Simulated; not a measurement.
# How long does r²SCAN take for BaAu5?

The system is a crystal of composition BaAu5. A relaxation of cell and atoms at the r²SCAN level (6 atoms, 9×9×8 k mesh) needed 5.1 min, on 1 thread of an Arm Neoverse V1. Every run below took under ten minutes.

Starting cell: 6 atoms, space group P6/mmm, edges of 5.855, 5.855 and 4.525 Å, angles of 90°, 90° and 120°, 22.39 Å³ per atom. Relaxations of cell and atoms, computed with an electronic-structure code. Settings: a 9×9×8 k mesh; no spin polarisation.

| Method | Basis | Relaxed volume (Å³/atom) | Gap (eV) | Wall time | Hardware | Notes |
| --- | --- | --- | --- | --- | --- | --- |
| PBE-D3(BJ) | PAW, 420 eV | 21.78 | none | 4.3 min | 1 thread, Arm Neoverse V2 | also fields on a grid |
| r²SCAN | PAW, 500 eV | 22.26 | none | 5.1 min | 1 thread, Arm Neoverse V1 |  |

No ratio is drawn from the two times, since the runs differ in hardware and settings.

The r²SCAN run was launched with `dft run input.yaml --threads 1 --pin off --max-ram 2560MiB --backend cpu --events-out ev --progress --plain --runs-dir out`.

Each time is the wall time of a single run on a shared host, where other jobs can slow it. The times of the program are those of a development build of December 2026. Results belong to these settings; their convergence is not shown here.
